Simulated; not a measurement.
# How long does r²SCAN take for Sr2CaI6?

The system is a crystal of composition Sr2CaI6. A relaxation of cell and atoms at the r²SCAN+rVV10 level (9 atoms, 6×6×6 k mesh) needed 2.6 min, on 4 threads of an Arm Neoverse V1. Every run below took under five minutes.

Starting cell: 9 atoms, space group P-62m, edges of 8.748, 8.748 and 4.743 Å, angles of 90°, 90° and 120°, 34.93 Å³ per atom. Relaxation of cell and atoms, computed with an electronic-structure code. Settings: plane waves to 500 eV with PAW; a 6×6×6 k mesh; no spin polarisation. r²SCAN+rVV10 took 2.6 min on 4 threads of an Arm Neoverse V1. Result: relaxed volume 36.10 Å³/atom, gap 3.25 eV.

Starting cell: 9 atoms, space group P-62m, edges of 9.565, 9.565 and 5.221 Å, angles of 90°, 90° and 120°, 45.97 Å³ per atom. Relaxation of cell and atoms, run with an electronic-structure code. Settings: plane waves to 420 eV with PAW; a 6×6×4 k mesh; no spin polarisation. PBEsol took 1.8 min on 4 threads of an Arm Neoverse V1. Result: relaxed volume 34.93 Å³/atom, gap 2.68 eV.

The r²SCAN+rVV10 run was launched with `dft run input.yaml --threads 4 --pin off --max-ram 4608MiB --backend cpu --events-out ev --progress --plain --runs-dir out`.

Times are wall-clock times, each measured once on a shared host, where other jobs can slow it. The times of the program are those of a development build of December 2026. Gaps are read on the k mesh, which can miss the band edges. Results belong to these settings; their convergence is not shown here.
